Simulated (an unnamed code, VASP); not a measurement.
# SnO2 at 11 levels of theory: results, times and hardware

The system is a crystal of composition SnO2. A run at the G₀W₀@PBE level (6 atoms, 4×4×4 k mesh) took 15 s in the unnamed code, on one NVIDIA H100 GPU and 2 threads of an AMD EPYC 7R13 (Zen 3).

Cell: 6 atoms, space group P4_2/mnm, edges of 4.738, 4.738 and 3.187 Å, angles of 90°, 11.92 Å³ per atom. Single points, computed with the unnamed code. Settings: no spin polarisation.

| Method | Basis | k mesh | Gap (eV) | Pressure (GPa) | Largest force (eV/Å) | Wall time | Hardware | Notes |
| --- | --- | --- | --- | --- | --- | --- | --- | --- |
| PBE | PAW (an earlier set), 420 eV | 6×6×8 | 1.28 | 11.1 | 0.271 | 3.6 s | 1 thread, Intel Xeon at 2.3 GHz | also forces and stress |
| PBEsol | PAW (an earlier set), 420 eV | 3×3×5 | 1.18 | 4.5 | 0.204 | 2.2 s | 2 threads, Intel Xeon at 2.3 GHz | also forces, stress, populations and field gradients |
| r²SCAN | PAW, 500 eV | 4×4×6 | 1.96 | 3.3 | 0.242 | 4.7 s | 2 threads, Arm Neoverse V1 | also forces and stress |
| HF | PAW, 420 eV | 3×3×5 | 12.34 | −4.0 | 0.155 | 18 s | 2 threads, AMD EPYC 9B14 (Zen 4) | also forces and stress |
| B3LYP | PAW, 420 eV | 3×3×5 | 3.30 | 7.8 | 0.254 | 52 s | 2 threads, Intel Xeon at 2.5 GHz (Skylake/Cascade Lake) | also forces, stress and fields on a grid |
| HSE06 | PAW (an earlier set), 420 eV | 3×3×5 | 3.04 | 1.8 | 0.171 | 30 s | 2 threads, Intel Xeon at 2.3 GHz | also forces, stress, populations and field gradients |
| HSE06 | PAW, 420 eV | 6×6×9 | 3.04 | – | – | 5.1 min | 16 threads, Intel Xeon at 2.5 GHz (Skylake/Cascade Lake) | also analysis of states |
| PBE0 | PAW, 420 eV | 4×4×6 | 3.76 | 1.8 | 0.179 | 63 s | 1 × NVIDIA H100 + 2 threads, AMD EPYC 7R13 (Zen 3) | also forces, stress, bands on a path and fields on a grid |
| G₀W₀@HSE06 | PAW, 420 eV | 4×4×4 | 3.64 | – | – | 31 s | 1 × NVIDIA H100 + 2 threads, AMD EPYC 7R13 (Zen 3) | 162 empty bands; screening to 100 eV; contour deformation |
| G₀W₀@PBE | PAW, 420 eV | 4×4×4 | 2.80 | – | – | 15 s | 1 × NVIDIA H100 + 2 threads, AMD EPYC 7R13 (Zen 3) | 360 empty bands; screening to 170 eV; contour deformation |

On like hardware and at like settings, HSE06 (3×3×5 mesh) took about 14 times as long as PBEsol. No ratio to PBEsol is drawn for the other higher levels, since the runs differ in hardware and settings. The gap is 1.86 eV wider with HSE06 (3×3×5 mesh) than with PBEsol. The 3.64 eV of G₀W₀@HSE06 is a quasiparticle gap; its starting point has 3.04 eV.

The cell is the same as above. Single points, run with VASP 6.6.1. Settings: no spin polarisation.

| Method | Basis | k mesh | Gap (eV) | Pressure (GPa) | Largest force (eV/Å) | Hardware | Notes |
| --- | --- | --- | --- | --- | --- | --- | --- |
| LDA | PAW (O, Sn_d), 520 eV | 6×6×8 | 1.17 | 0.3 | 0.181 | 1 MPI rank, Intel Xeon Platinum 8259CL (Cascade Lake) | also forces, stress and fields on a grid |
| r²SCAN | PAW (O, Sn_d), 520 eV | 6×6×8 | 1.99 | 4.5 | 0.277 | 1 MPI rank, Intel Xeon Platinum 8259CL (Cascade Lake) | also forces, stress and fields on a grid |
| HF | PAW (O, Sn_d), 520 eV | 3×3×5 | 12.41 | −3.3 | 0.193 | 1 MPI rank, virtual AMD Turin | PRECFOCK = Fast; also forces and stress |
| PBE0 | PAW (O, Sn_d), 520 eV | 4×4×6 | 3.77 | 2.5 | 0.202 | 4 MPI ranks, Intel Xeon Platinum 8559C (Emerald Rapids) | PRECFOCK = Fast; also forces, stress and fields on a grid |
| G₀W₀@PBE | PAW (O_GW, Sn_d_GW), 500 eV | 2×2×4 | 2.69 | – | – | 4 MPI ranks, Intel Xeon Platinum 8559C (Emerald Rapids) | 324 bands; screening to 150 eV; PRECFOCK = Fast |
| evGW₀@PBE | PAW (O_GW, Sn_d_GW), 500 eV | 2×2×4 | 3.04 | – | – | 4 MPI ranks, Intel Xeon Platinum 8559C (Emerald Rapids) | 324 bands; screening to 150 eV; 4 iterations; PRECFOCK = Fast |

The gap is 0.82 eV wider with r²SCAN than with LDA. The 2.69 eV of G₀W₀@PBE is a quasiparticle gap; its starting point has 1.26 eV.

Starting cell: 12 atoms, space group P4_2/mnm, edges of 5.813 Å, angles of 112.3°, 108.1° and 108.1°, 12.58 Å³ per atom. Relaxations of cell and atoms, computed with the unnamed code. Settings: a 6×6×6 k mesh; no spin polarisation. Hardware for each run: one NVIDIA H100 GPU and 2 threads of an AMD EPYC 7R13 (Zen 3).

| Method | Basis | Relaxed volume (Å³/atom) | Gap (eV) | Wall time |
| --- | --- | --- | --- | --- |
| PBEsol | PAW, 420 eV | 12.18 | 0.92 | 16 s |
| r²SCAN | PAW, 500 eV | 12.09 | 1.77 | 17 s |

No ratio is drawn from the two times, since the runs differ in settings. A busy host probably lengthened the run of r²SCAN.

Each step of the evGW₀@PBE run was launched with `mpirun -np 4 vasp_std > vasp.out`.

Each time is the wall time of a single run on a shared host, where other jobs can slow it. Other jobs may have used the GPU too. The times of the unnamed code are those of a development build of December 2026. Gaps are read on the k mesh, which can miss the band edges. The results hold for the settings shown, and need not be converged.
